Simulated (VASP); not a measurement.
# BaSr2P2O8 at 2 levels of theory: results, times and hardware

The system is a crystal of composition BaSr2P2O8. A run at the r²SCAN level (13 atoms, 5×5×5 k mesh) took 3.8 min in VASP, on one NVIDIA H100 GPU and 1 MPI rank on an AMD EPYC 7R13 (Zen 3).

Cell: 13 atoms, space group R-3m, edges of 7.521 Å, angles of 43.2°, 13.90 Å³ per atom. Single points with forces, stress and field gradients, computed with VASP 6.6.1. Settings: plane waves to 520 eV with PAW (Ba_sv, O, P, Sr_sv); a 5×5×5 k mesh. Each one ran with one NVIDIA H100 GPU and 1 MPI rank on an AMD EPYC 7R13 (Zen 3).

| Method | Gap (eV) | Pressure (GPa) | Largest force (eV/Å) | Wall time | Notes |
| --- | --- | --- | --- | --- | --- |
| PBE+SOC | – | −0.1 | 0.033 | 7.3 min | noncollinear spin; also populations |
| r²SCAN | 6.07 | −4.6 | 0.633 | 3.8 min | no spin polarisation |

No cost ratio is given, since the runs differ in settings. The time of r²SCAN includes a first step with PBE, which took 93 s.

Each step of the r²SCAN run was launched with `mpirun -np 1 vasp_std > vasp.out`.

Times are wall-clock times, each measured once on a host shared with other jobs, which makes it rough. Other jobs may have used the GPU too. Gaps are read on the k mesh, which can miss the band edges. Results belong to these settings; their convergence is not shown here.
